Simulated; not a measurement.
CCl2F3Si: results and run times by method

CCl2F3Si (SMILES F[Si](F)(F)[C+](Cl)Cl) has 7 atoms, and is taken here with a charge of +1 and with spin multiplicity 3, which need not be its ground state. A run at the PBE0/def2-SVPD level (167 basis functions) took 27 s, on 2 threads of an Intel Xeon Platinum 8259CL (Cascade Lake). Every run below took under a minute.

Neighbour distances: C–Cl 1.64 Å, Si–F 1.57 to 1.58 Å, Si–C 1.95 Å. Single point, computed with an electronic-structure code. Settings: def2-SVPD (167 functions); unrestricted. PBE0 took 27 s on 2 threads of an Intel Xeon Platinum 8259CL (Cascade Lake). Result: energy −1545.87929 hartree.

Another geometry was used too. Neighbour distances: C–Cl 1.64 Å, Si–F 1.56 Å, Si–C 1.97 Å. Single point, computed with an electronic-structure code. Settings: def2-SVP (110 functions); unrestricted; no search from other starts. r²SCAN-D4 took 4.8 s on 2 threads of an Intel Xeon Platinum 8259CL (Cascade Lake). Result: energy −1546.37777 hartree.

The PBE0/def2-SVPD run was launched with:
    dft run input.yaml --threads 2 --pin off --max-ram 4350MiB --events-out events.jsonl --progress --plain --runs-dir runs

Each time is the wall time of a single run on a host shared with other jobs, which makes it rough. The program was a development build of December 2026, and later builds may differ in speed. Unless noted, its times include a search for a lower state from other starts. Results belong to these settings; their convergence is not shown here.
